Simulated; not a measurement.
# Timings for W3O5: PBE, CCSD(T) and more

W3O5 has 8 atoms, and is taken here as neutral and with spin multiplicity 1. A run at the CCSD(T)/def2-SVP level (166 basis functions) needed 98 s, on 4 threads of an AMD EPYC 9R45 (Zen 5), building on an earlier run.

Neighbour distances: W–W 2.52 to 2.60 Å, W–O 1.72 to 2.03 Å. Single points, computed with an electronic-structure code. Settings: no search from other starts; core potential; started from an earlier run.

| Method | Basis | Energy (hartree) | Correlation energy (hartree) | HOMO–LUMO gap (eV) | Wall time | Hardware | Notes |
| --- | --- | --- | --- | --- | --- | --- | --- |
| LDA | def2-TZVP (275 functions) | −574.96636 | – | 0.54 | 1.4 s | 4 threads, AMD EPYC 9R45 (Zen 5) |  |
| PBE-D4 | def2-TZVP (275 functions) | −577.65876 | – | 0.65 | 2.2 s | 4 threads, AMD EPYC 9R45 (Zen 5) |  |
| r²SCAN-D4 | def2-TZVP (275 functions) | −577.80283 | – | 1.05 | 4.2 s | 4 threads, AMD EPYC 9R45 (Zen 5) |  |
| HF | def2-TZVP (275 functions) | −573.74443 | – | 8.22 | 16 s | 4 threads, Arm Neoverse V1 |  |
| PBE0-D4 | def2-TZVP (275 functions) | −577.41103 | – | 2.59 | 4.0 s | 4 threads, AMD EPYC 9R45 (Zen 5) |  |
| MP2 | def2-TZVP (275 functions) | −576.25268 | −2.50825 | – | 7.0 s | 4 threads, AMD EPYC 9R45 (Zen 5) | 5 frozen orbitals |
| RPA@PBE | def2-TZVP (275 functions) | −576.97495 | −3.43250 | – | 16 s | 4 threads, AMD EPYC 9R45 (Zen 5) | 5 frozen orbitals |
| CCSD(T) | def2-SVP (166 functions) | −575.23990 | −2.04539 | – | 98 s | 4 threads, AMD EPYC 9R45 (Zen 5) | 5 frozen orbitals |

No ratio to PBE-D4/def2-TZVP is drawn for the higher levels, because of different settings or a start from an earlier run. The T1 diagnostic reaches 0.050, so coupled cluster is less dependable here than usual.

The CCSD(T)/def2-SVP run was launched with `dft run in.yaml --threads 4 --pin off --events-out ev --progress --plain --max-ram 4787MiB`.

Times are wall-clock times, each measured once on a shared host, where other jobs can slow it. The times of the program are those of a development build of December 2026. Results belong to these settings; their convergence is not shown here.
